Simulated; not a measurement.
# C5H4O2S2 at 3 levels of theory: results, times and hardware

C5H4O2S2 (SMILES O=C(O)c1ccc(S)s1) has 13 atoms, and is taken here as neutral and with spin multiplicity 1. A run at the CCSD(T)/def2-SVP level (154 basis functions) needed 40 s, on 4 threads of an Arm Neoverse V2. Every run below took under a minute.

Neighbour distances include: C–S 1.72 to 1.75 Å, C–O 1.21 to 1.34 Å, C–C 1.38 to 1.46 Å, S–H 1.35 Å. Single points, computed with an electronic-structure code. Hardware for each run: 4 threads of an Arm Neoverse V2.

| Method | Basis | Energy (hartree) | Correlation energy (hartree) | Wall time | Notes |
| --- | --- | --- | --- | --- | --- |
| MP2 | def2-TZVPP (357 functions) | −1138.20983 | −1.59403 | 11 s | 17 frozen orbitals |
| CCSD(T) | def2-SVP (154 functions) | −1137.30595 | −1.36623 | 40 s | 17 frozen orbitals |

No cost ratio is given, since the runs differ in settings.

Another geometry was used too. Neighbour distances include: C–S 1.73 to 1.75 Å, C–O 1.21 to 1.35 Å, C–C 1.37 to 1.45 Å, S–H 1.33 Å. Single point, run with an electronic-structure code. Settings: def2-SVP (154 functions); no search from other starts. r²SCAN-D4 took 2.0 s on 4 threads of an Arm Neoverse V2. Result: energy −1139.04867 hartree.

The CCSD(T)/def2-SVP run was launched with `dft run input.yaml --threads 4 --pin off --max-ram 7830MiB --events-out events.jsonl --progress --plain --runs-dir runs`.

Times are wall-clock times, each measured once on a shared host, where other jobs can slow it. The program was a development build of December 2026, and later builds may differ in speed. Unless noted, its times include a search for a lower state from other starts. Results belong to these settings; their convergence is not shown here.
